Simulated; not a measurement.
The cost of calculations on CH4GeN

CH4GeN has 7 atoms, and is taken here with a charge of +1 and with spin multiplicity 1. A run at the CCSD(T)/def2-TZVPP level (166 basis functions) took 29 s, on 2 threads of an Arm Neoverse V2. Every run below took under a minute.

Neighbour distances include: Ge–N 1.72 Å, Ge–C 1.95 Å, C–N 1.48 Å, Ge–H 1.52 Å. Single points, run with an electronic-structure code. Settings: def2-TZVPP (166 functions). Hardware for each run: 2 threads of an Arm Neoverse V2.

Method     Energy (hartree)  Correlation energy (hartree)  HOMO–LUMO gap (eV)  Wall time  Notes
PBE-D4     −2171.51233       –                             –                   1.4 s
r²SCAN-D4  −2171.87232       –                             –                   2.7 s
B3LYP-D4   −2171.99045       –                             –                   2.1 s
PBE0-D4    −2171.56574       –                             5.57                1.8 s
ωB97M-V    −2171.77695       –                             –                   6.0 s
CCSD(T)    −2170.34640       −0.65191                      –                   29 s       11 frozen orbitals

On like hardware and at like settings, r²SCAN-D4 took about 1.9 times as long as PBE-D4, ωB97M-V about 4.3 times and CCSD(T) about 21 times.

The CCSD(T) run was launched with:
    dft run in.yaml --threads 2 --pin off --events-out ev --progress --plain --max-ram 4352MiB

Times are wall-clock times, each measured once on a host shared with other jobs, which makes it rough. The times of the program are those of a development build of December 2026. Unless noted, its times include a search for a lower state from other starts. The results hold for the settings shown, and need not be converged.
